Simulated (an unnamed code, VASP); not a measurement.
# VPbO3: PBEsol and r²SCAN

The system is a crystal of composition VPbO3. A relaxation of cell and atoms at the r²SCAN level (10 atoms, 6×6×3 k mesh) finished in 2.4 min in the unnamed code, on 2 threads of an AMD EPYC 9R45 (Zen 5), building on an earlier run.

Starting cell: 10 atoms, space group P4mm, edges of 3.812, 3.812 and 9.369 Å, angles of 90°, 13.61 Å³ per atom. Relaxation of cell and atoms, run with the unnamed code. Further output: DOS, Bader charges, populations and fields on a grid. Settings: plane waves to 500 eV with PAW; a 6×6×3 k mesh; spin-polarised; started from an earlier run. r²SCAN took 2.4 min on 2 threads of an AMD EPYC 9R45 (Zen 5). Result: relaxed volume 13.72 Å³/atom, gap 0.45 eV, net moment 2.00 μB.

Another cell: 5 atoms, edges of 3.817, 3.817 and 3.833 Å, angles of 90°, 11.17 Å³ per atom. Single point with forces, stress, populations and fields on a grid, computed with VASP 6.6.1. Settings: plane waves to 600 eV with PAW (O, Pb_d, V_sv); a 7×7×5 k mesh; spin-polarised; PBEsol-D3(BJ). Result: no gap, pressure 0.2 GPa, net moment 0.31 μB.

The r²SCAN run was launched with `dft run input.yaml --threads 2 --pin off --max-ram 4096MiB --backend cpu --events-out ev --progress --plain --runs-dir out`.

Times are wall-clock times, each measured once on a shared host, where other jobs can slow it. The times of the unnamed code are those of a development build of December 2026. Gaps are read on the k mesh, which can miss the band edges. Results belong to these settings; their convergence is not shown here.
